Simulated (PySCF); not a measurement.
# C6H7FN2: results and run times by method

C6H7FN2 (SMILES CCc1cnc(F)cn1) has 16 atoms, and is taken here as neutral and with spin multiplicity 1. A TDDFT calculation at the PBE0/def2-SVPD level (239 basis functions) finished in 40 s in PySCF, on 1 thread of an Arm Neoverse V1. Every run below took under five minutes.

Neighbour distances: C–F 1.34 Å, C–N 1.32 to 1.33 Å, C–C 1.39 to 1.53 Å, C–H 1.08 to 1.09 Å. TDDFT calculations with polarisability, run with PySCF 2.14.0 (with in-house routines). Settings: density fitting. Hardware for each run: 1 thread of an Arm Neoverse V1.
- OLYP (ANO-RCC-VDZP, 161 functions; 1 singlet; Tamm–Dancoff): 1.7 min; lowest singlet excitation 4.01 eV, HOMO–LUMO gap 3.72 eV
- PBE0 (def2-SVPD, 239 functions; 6 singlets and 2 triplets): 40 s; lowest singlet excitation 4.30 eV, HOMO–LUMO gap 6.02 eV

No ratio is drawn from the two times, since the runs differ in settings.

Each time is the wall time of a single run on a host shared with other jobs, which makes it rough. Results belong to these settings; their convergence is not shown here.
